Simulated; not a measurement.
# The cost of calculations on GePH6Cl

GePH6Cl has 9 atoms, and is taken here as neutral and with spin multiplicity 1. A geometry optimisation at the PBE0-D4/def2-SVP level (98 basis functions) needed 58 s, on 2 threads of an Intel Xeon Platinum 8175M (Skylake).

Neighbour distances at the start include: Ge–Cl 2.18 Å, Ge–P 2.28 Å, Ge–H 1.53 to 1.54 Å, P–H 1.43 Å. No bond of normal length joins GePH4Cl and H2, which come within 2.57 Å. Geometry optimisation, computed with an electronic-structure code. Settings: def2-SVP (98 functions). PBE0-D4 took 58 s on 2 threads of an Intel Xeon Platinum 8175M (Skylake). Result: energy −2881.11402 hartree, dipole 1.26 D.

Neighbour distances at the start include: Ge–Cl 2.20 Å, Ge–P 2.29 Å, Ge–H 1.55 to 1.56 Å, P–H 1.44 Å. No bond of normal length joins GePH4Cl and H2, which come within 2.03 Å. Geometry optimisation, computed with an electronic-structure code. Settings: def2-SVP (98 functions). PBE took 17 s on 2 threads of an Intel Xeon 6975P-C (Granite Rapids). Result: energy −2880.97533 hartree, dipole 1.08 D.

The PBE0-D4 run was launched with `dft run input.yaml --threads 2 --pin off --max-ram 3072MiB --backend cpu --events-out ev --progress --plain --runs-dir out`.

Times are wall-clock times, each measured once on a shared host, where other jobs can slow it. The program was a development build of December 2026, and later builds may differ in speed. Unless noted, its times include a search for a lower state from other starts. The results hold for the settings shown, and need not be converged.
